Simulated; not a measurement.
# In3GaP4: results and run times by method

The system is a periodic cell of composition In3GaP4. A run at the HSE06 level (64 atoms, 1×1×1 shifted k mesh) took 47 s, on one NVIDIA H100 GPU and 4 threads of an AMD EPYC 7R13 (Zen 3). Every run below took under a minute.

Cell: 64 atoms, edges of 11.534 Å, angles of 90°, 23.98 Å³ per atom. Single point with forces, populations and analysis of states, run with an electronic-structure code. Settings: plane waves to 420 eV with PAW; a 1×1×1 shifted k mesh; no spin polarisation; symmetry off. HSE06 took 47 s on one NVIDIA H100 GPU and 4 threads of an AMD EPYC 7R13 (Zen 3). Result: gap 2.54 eV, largest force 0.065 eV/Å.

Starting cell: 64 atoms, edges of 11.536 Å, angles of 90°, 23.99 Å³ per atom. Relaxation of the atoms and part of the cell, run with an electronic-structure code. Further output: populations. Settings: plane waves to 420 eV with PAW; a 1×1×1 shifted k mesh; no spin polarisation; symmetry off. PBEsol took 8.1 s on one NVIDIA H100 GPU and 4 threads of an AMD EPYC 7R13 (Zen 3). Result: relaxed volume 23.98 Å³/atom, gap 1.62 eV.

The HSE06 run was launched with `dft run in.yaml --threads 4 --pin off --max-ram 42750MiB --runs-dir r --events-out ev --progress --plain --backend cuda --devices 0, --max-vram 37GiB`.

Times are wall-clock times, each measured once on a shared host, where other jobs can slow it. Other jobs may have used the GPU too. The program was a development build of December 2026, and later builds may differ in speed. Gaps are read on the k mesh, which can miss the band edges. Results belong to these settings; their convergence is not shown here.
